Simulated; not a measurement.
# The cost of calculations on GeSi2H2O

GeSi2H2O (SMILES O=[Si]=[GeH][SiH]) has 6 atoms, and is taken here as neutral and with spin multiplicity 1. A run at the r²SCAN-D4/def2-SVP level (92 basis functions) needed 1.8 s, on 2 threads of an Intel Xeon Platinum 8259CL (Cascade Lake).

Neighbour distances: Ge–Si 2.34 to 2.39 Å, Si–O 1.51 Å, Ge–H 1.66 Å, Si–H 1.50 Å. Single points, computed with an electronic-structure code. Each one ran with 2 threads of an Intel Xeon Platinum 8259CL (Cascade Lake).

| Method | Basis | Energy (hartree) | HOMO–LUMO gap (eV) | Wall time | Notes |
| --- | --- | --- | --- | --- | --- |
| r²SCAN-D4 | def2-SVP (92 functions) | −2731.73076 | 1.49 | 1.8 s | no search from other starts |
| HF | STO-3G (43 functions) | −2697.78904 | – | 0.38 s |  |

No cost ratio is given, since the runs differ in settings.

The r²SCAN-D4/def2-SVP run was launched with `dft run input.yaml --threads 2 --pin off --max-ram 4350MiB --events-out events.jsonl --progress --plain --runs-dir runs`.

Each time is the wall time of a single run on a shared host, where other jobs can slow it. The program was a development build of December 2026, and later builds may differ in speed. Unless noted, its times include a search for a lower state from other starts. The results hold for the settings shown, and need not be converged.
